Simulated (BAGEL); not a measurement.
# What HF and B3LYP cost for C2H3Cl

C2H3Cl has 6 atoms, and is taken here with a charge of +2 and with spin multiplicity 1. A run at the B3LYP/def2-TZVP level (117 basis functions) finished in 9.0 s in BAGEL, on 1 thread of an Arm Neoverse V1.

Neighbour distances: C–Cl 1.67 Å, C–C 1.37 Å, C–H 1.08 to 1.09 Å. Single points, run with BAGEL 1.2.2. Settings: def2-TZVP (117 functions); density fitting with qzvpp-jkfit. Each run used 1 thread of an Arm Neoverse V1.

| Method | Energy (hartree) | HOMO–LUMO gap (eV) | Wall time |
| --- | --- | --- | --- |
| HF | −536.03464 | 10.35 | 1.5 s |
| B3LYP | −537.23167 | 2.48 | 9.0 s |
| PBE0 | −536.96012 | 2.93 | 9.3 s |

No ratio to HF is drawn for B3LYP or PBE0, because of a very short run.

The B3LYP run was launched with `BAGEL_NUM_THREADS=1 BAGEL dft.json > dft.out`.

Times are wall-clock times, each measured once on a shared host, where other jobs can slow it. Results belong to these settings; their convergence is not shown here.
